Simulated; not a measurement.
# Timings for Sr3NbN3: PBE and r²SCAN

The system is a crystal of composition Sr3NbN3. A run at the r²SCAN level (14 atoms, 4×4×5 k mesh) needed 3.6 min, on 1 thread of an Arm Neoverse V2. Every run below took under five minutes.

Cell: 14 atoms, space group P6_3/m, edges of 7.967, 7.967 and 5.508 Å, angles of 90°, 90° and 120°, 21.63 Å³ per atom. Single points with forces, stress, populations and field gradients, computed with an electronic-structure code. Settings: a 4×4×5 k mesh; spin-polarised. Hardware for each run: 1 thread of an Arm Neoverse V2.

| Method | Basis | Gap (eV) | Pressure (GPa) | Largest force (eV/Å) | Wall time |
| --- | --- | --- | --- | --- | --- |
| PBE | PAW, 420 eV | 1.01 | −1.0 | 0.369 | 67 s |
| r²SCAN | PAW, 500 eV | 1.23 | −1.9 | 0.462 | 3.6 min |

No cost ratio is given, since the runs differ in settings.

The r²SCAN run was launched with `dft run input.yaml --threads 1 --pin off --max-ram 3072MiB --backend cpu --events-out ev --progress --plain --runs-dir out`.

Each time is the wall time of a single run on a shared host, where other jobs can slow it. The times of the program are those of a development build of December 2026. With spin, its times can include a search for a lower state. Gaps are read on the k mesh, which can miss the band edges. Some runs may not have reached the lowest state. Results belong to these settings; their convergence is not shown here.
